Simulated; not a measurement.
# The cost of calculations on TaSi7

TaSi7 has 8 atoms, and is taken here as neutral and with spin multiplicity 2. A run at the CCSD(T)/def2-SVP level (158 basis functions) took 2.8 min, on 4 threads of an Arm Neoverse V1, building on an earlier run. Every run below took under five minutes.

Neighbour distances: Ta–Si 2.46 to 2.78 Å, Si–Si 2.28 to 2.65 Å. Single points, run with an electronic-structure code. Settings: unrestricted; no search from other starts; core potential; started from an earlier run. Hardware for each run: 4 threads of an Arm Neoverse V1.

| Method | Basis | Energy (hartree) | Correlation energy (hartree) | Dipole (D) | Wall time | Notes |
| --- | --- | --- | --- | --- | --- | --- |
| BLYP-D4 | def2-TZVP (299 functions) | −2083.45950 | – | – | 18 s |  |
| PBE-D4 | def2-TZVP (299 functions) | −2082.51855 | – | – | 14 s |  |
| B97M-V | def2-TZVP (299 functions) | −2082.95001 | – | – | 67 s |  |
| r²SCAN-D4 | def2-TZVP (299 functions) | −2083.30385 | – | – | 48 s |  |
| PBE0-D4 | def2-TZVP (299 functions) | −2082.61252 | – | 6.12 | 56 s | also forces |
| MP2 | def2-TZVP (299 functions) | −2079.89205 | −1.15071 | – | 69 s | 35 frozen orbitals |
| RPA@PBE | def2-TZVP (299 functions) | −2080.43045 | −1.81852 | – | 33 s | 35 frozen orbitals |
| CCSD(T) | def2-SVP (158 functions) | −2079.06457 | −1.04419 | – | 2.8 min | 35 frozen orbitals |

No ratio to PBE-D4/def2-TZVP is drawn for the higher levels, because of different settings or a start from an earlier run. ⟨S²⟩ of the unrestricted determinant reaches 2.12, against 0.75 for a pure spin state. The T1 diagnostic reaches 0.079, so coupled cluster is less dependable here than usual.

The CCSD(T)/def2-SVP run was launched with `dft run in.yaml --threads 4 --pin off --events-out ev --progress --plain --max-ram 6963MiB`.

Each time is the wall time of a single run on a shared host, where other jobs can slow it. The times of the program are those of a development build of December 2026. Results belong to these settings; their convergence is not shown here.
